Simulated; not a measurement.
# How long does CCSD(T) take for C2H8FNSi?

C2H8FNSi (SMILES CC[SiH](N)F) has 13 atoms, and is taken here as neutral and with spin multiplicity 1. A run at the CCSD(T)/def2-TZVPP level (278 basis functions) took 4.3 min, on 4 threads of an Arm Neoverse V2. Every run below took under five minutes.

Neighbour distances include: Si–F 1.61 Å, Si–N 1.70 Å, Si–C 1.86 Å, C–C 1.53 Å. Single points, computed with an electronic-structure code. Each run used 4 threads of an Arm Neoverse V2.

| Method | Basis | Energy (hartree) | Correlation energy (hartree) | HOMO–LUMO gap (eV) | Dipole (D) | Wall time | Notes |
| --- | --- | --- | --- | --- | --- | --- | --- |
| LDA | def2-TZVPP (278 functions) | −522.31897 | – | 6.47 | – | 1.3 s |  |
| BLYP-D4 | def2-TZVPP (278 functions) | −525.27565 | – | 6.30 | – | 2.1 s |  |
| B97M-V | def2-TZVPP (278 functions) | −525.22319 | – | 7.05 | – | 10 s |  |
| r²SCAN-D4 | def2-TZVPP (278 functions) | −525.19363 | – | 7.43 | 1.80 | 5.5 s | also forces |
| CAM-B3LYP-D4 | def2-TZVPP (278 functions) | −525.26393 | – | 11.00 | – | 3.8 s |  |
| HSE06-D4 | def2-TZVPP (278 functions) | −524.94557 | – | 7.98 | – | 3.5 s |  |
| PBE0-D4 | def2-TZVPP (278 functions) | −524.96494 | – | 8.76 | – | 3.2 s |  |
| B2PLYP | def2-TZVPP (278 functions) | −525.04722 | – | – | – | 6.0 s | 9 frozen orbitals |
| MP2 | def2-QZVPP (538 functions) | −524.47958 | −1.01311 | – | – | 28 s | 9 frozen orbitals |
| RPA@PBE | def2-TZVPP (278 functions) | −524.92605 | −1.53711 | – | – | 6.5 s | 9 frozen orbitals |
| CCSD(T) | def2-TZVPP (278 functions) | −524.46419 | −1.01865 | – | – | 4.3 min | 9 frozen orbitals |

On like hardware and at like settings, B2PLYP/def2-TZVPP took about 4.6 times as long as LDA/def2-TZVPP, RPA@PBE/def2-TZVPP about 5.0 times and CCSD(T)/def2-TZVPP about 200 times. No ratio to LDA/def2-TZVPP is drawn for r²SCAN-D4/def2-TZVPP or MP2/def2-QZVPP, since the runs differ in settings.

The CCSD(T)/def2-TZVPP run was launched with `dft run in.yaml --threads 4 --pin off --events-out ev --progress --plain --max-ram 10444MiB`.

Times are wall-clock times, each measured once on a host shared with other jobs, which makes it rough. The program was a development build of December 2026, and later builds may differ in speed. Unless noted, its times include a search for a lower state from other starts. Results belong to these settings; their convergence is not shown here.
